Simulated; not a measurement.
# C2H7GeNO: results and run times by method

C2H7GeNO (SMILES C[N](C)[Ge][OH]) has 12 atoms, and is taken here as neutral and with spin multiplicity 1. A run at the CCSD(T)/def2-TZVPP level (270 basis functions) took 4.7 min, on 4 threads of an Arm Neoverse V2. Every run below took under five minutes.

Neighbour distances include: Ge–O 1.79 Å, Ge–N 1.84 Å, C–N 1.44 Å, O–H 0.96 Å. Single points, computed with an electronic-structure code. Hardware for each run: 4 threads of an Arm Neoverse V2.

| Method | Basis | Energy (hartree) | Correlation energy (hartree) | HOMO–LUMO gap (eV) | Dipole (D) | Wall time | Notes |
| --- | --- | --- | --- | --- | --- | --- | --- |
| BLYP-D4 | def2-TZVPP (270 functions) | −2287.53113 | – | 3.67 | – | 2.2 s |  |
| revPBE-D4 | def2-TZVPP (270 functions) | −2287.32594 | – | 3.73 | – | 2.3 s |  |
| B97M-V | def2-TZVPP (270 functions) | −2287.09839 | – | 4.11 | – | 9.5 s |  |
| r²SCAN-D4 | def2-TZVPP (270 functions) | −2287.39624 | – | 4.02 | 2.85 | 5.0 s | also forces |
| BHLYP-D4 | def2-TZVPP (270 functions) | −2287.38949 | – | 7.66 | – | 3.3 s |  |
| HSE06-D4 | def2-TZVPP (270 functions) | −2287.01266 | – | 4.91 | – | 3.5 s |  |
| PBE0-D4 | def2-TZVPP (270 functions) | −2287.02371 | – | 5.68 | – | 3.2 s |  |
| PBE-QIDH | def2-TZVPP (270 functions) | −2286.65728 | – | – | – | 6.5 s | 13 frozen orbitals |
| MP2 | def2-QZVPP (527 functions) | −2286.01738 | −1.36605 | – | – | 28 s | 13 frozen orbitals |
| RPA@PBE | def2-TZVPP (270 functions) | −2286.18319 | −1.65803 | – | – | 7.0 s | 13 frozen orbitals |
| CCSD(T) | def2-TZVPP (270 functions) | −2285.71454 | −1.11560 | – | – | 4.7 min | 13 frozen orbitals |

On like hardware and at like settings, PBE-QIDH/def2-TZVPP took about 2.9 times as long as BLYP-D4/def2-TZVPP, RPA@PBE/def2-TZVPP about 3.1 times and CCSD(T)/def2-TZVPP about 130 times. No ratio to BLYP-D4/def2-TZVPP is drawn for r²SCAN-D4/def2-TZVPP or MP2/def2-QZVPP, since the runs differ in settings.

The CCSD(T)/def2-TZVPP run was launched with `dft run in.yaml --threads 4 --pin off --events-out ev --progress --plain --max-ram 10444MiB`.

Times are wall-clock times, each measured once on a host shared with other jobs, which makes it rough. The program was a development build of December 2026, and later builds may differ in speed. Unless noted, its times include a search for a lower state from other starts. Results belong to these settings; their convergence is not shown here.
